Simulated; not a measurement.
What HF and r²SCAN cost for BGeSiH2Br

BGeSiH2Br (SMILES [SiH]#[Ge][BH]Br) has 6 atoms, and is taken here as neutral and with spin multiplicity 1. A run at the r²SCAN-D4/def2-SVP level (106 basis functions) needed 1.4 s, on 2 threads of an Intel Xeon Platinum 8375C (Ice Lake). Every run below took under ten seconds.

Neighbour distances include: Ge–Si 2.21 Å, B–Br 1.92 Å, B–Ge 2.04 Å, Si–H 1.48 Å. Single points, computed with an electronic-structure code. Each one ran with 2 threads of an Intel Xeon Platinum 8375C (Ice Lake).

Method     Basis                     Energy (hartree)  HOMO–LUMO gap (eV)  Wall time  Notes
r²SCAN-D4  def2-SVP (106 functions)  −4965.89184       1.79                1.4 s      no search from other starts
HF         STO-3G (52 functions)     −4907.41810       –                   0.42 s

No ratio is drawn from the two times, since the runs differ in settings.

The r²SCAN-D4/def2-SVP run was launched with:
    dft run input.yaml --threads 2 --pin off --max-ram 4350MiB --events-out events.jsonl --progress --plain --runs-dir runs

Times are wall-clock times, each measured once on a host shared with other jobs, which makes it rough. The times of the program are those of a development build of December 2026. Unless noted, its times include a search for a lower state from other starts. The results hold for the settings shown, and need not be converged.
